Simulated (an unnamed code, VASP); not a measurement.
# How long does HSE06 take for Ba2MgC6N6O6?

The system is a periodic cell of composition Ba2MgC6N6O6. A run at the HSE06 level (21 atoms, 2×2×2 k mesh) took 29 min in VASP, with 1 MPI rank on an Intel Xeon.

Starting cell: 21 atoms, space group R-3, edges of 6.947 Å, angles of 60.3°, 11.37 Å³ per atom. Relaxations of cell and atoms, run with the unnamed code. Settings: a 2×2×2 k mesh; no spin polarisation. Each run used 6 threads of an Intel Xeon Platinum 8488C (Sapphire Rapids).

| Method | Basis | Relaxed volume (Å³/atom) | Gap (eV) |
| --- | --- | --- | --- |
| PBE | PAW (an earlier set), 420 eV | 11.85 | 4.26 |
| PBEsol | PAW (an earlier set), 420 eV | 11.23 | 4.21 |
| r²SCAN | PAW (an earlier set), 500 eV | 11.40 | 4.76 |

No ratio to PBE is drawn for r²SCAN, since the runs differ in settings.

Another cell: 21 atoms, space group R-3, edges of 6.952 Å, angles of 60.3°, 11.40 Å³ per atom. Single points with forces and stress, computed with VASP 6.6.1. Settings: a 2×2×2 k mesh. Hardware for each run: 1 MPI rank on an Intel Xeon.

| Method | Basis | Gap (eV) | Pressure (GPa) | Largest force (eV/Å) | Wall time | Notes |
| --- | --- | --- | --- | --- | --- | --- |
| r²SCAN+SOC | PAW (Ba_sv, C, Mg, N, O), 660 eV | – | 1.0 | 0.371 | 48 min | noncollinear spin; also populations |
| HSE06 | PAW (Ba_sv, C, Mg, N, O), 520 eV | 5.68 | 0.0 | 0.309 | 29 min | PRECFOCK = Fast; no spin polarisation; also fields on a grid |

No cost ratio is given, since the runs differ in settings. The times of r²SCAN+SOC and HSE06 include a first step with PBE, which took 12 min and 99 s.

Each step of the HSE06 run was launched with `mpirun -np 1 vasp_std > vasp.out`.

Each time is the wall time of a single run on a shared host, where other jobs can slow it. The unnamed code was a development build of December 2026. Gaps are read on the k mesh, which can miss the band edges. Results belong to these settings; their convergence is not shown here.
